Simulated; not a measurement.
# What PBE and RPA@PBE cost for Au4I3

Au4I3 has 7 atoms, and is taken here with a charge of +1 and with spin multiplicity 1. A run at the RPA@PBE/def2-TZVP level (310 basis functions) needed 37 s, on 4 threads of an Arm Neoverse V2, building on an earlier run. Every run below took under a minute.

Neighbour distances: Au–Au 2.86 to 2.96 Å, Au–I 2.63 to 2.68 Å. Single points, run with an electronic-structure code. Settings: def2-TZVP (310 functions); no search from other starts; core potential; started from an earlier run. Hardware for each run: 4 threads of an Arm Neoverse V2.

| Method | Energy (hartree) | Correlation energy (hartree) | HOMO–LUMO gap (eV) | Wall time | Notes |
| --- | --- | --- | --- | --- | --- |
| LDA | −1434.06156 | – | 1.32 | 3.4 s |  |
| PBE-D4 | −1436.20539 | – | 1.40 | 8.0 s | also forces |
| r²SCAN-D4 | −1436.64150 | – | 1.71 | 14 s |  |
| B3LYP-D4 | −1436.54867 | – | 2.76 | 19 s |  |
| PBE0-D4 | −1436.09177 | – | 3.23 | 21 s |  |
| r²SCANh-D4 | −1436.51233 | – | 2.40 | 28 s |  |
| MP2 | −1432.33946 | −3.18022 | – | 22 s | 12 frozen orbitals |
| RPA@PBE | −1432.97899 | −3.97141 | – | 37 s | 12 frozen orbitals |

No ratio to PBE-D4 is drawn for the higher levels, since the runs differ in settings.

The RPA@PBE run was launched with `dft run in.yaml --threads 4 --pin off --events-out ev --progress --plain --max-ram 4787MiB`.

Each time is the wall time of a single run on a host shared with other jobs, which makes it rough. The program was a development build of December 2026, and later builds may differ in speed. The results hold for the settings shown, and need not be converged.
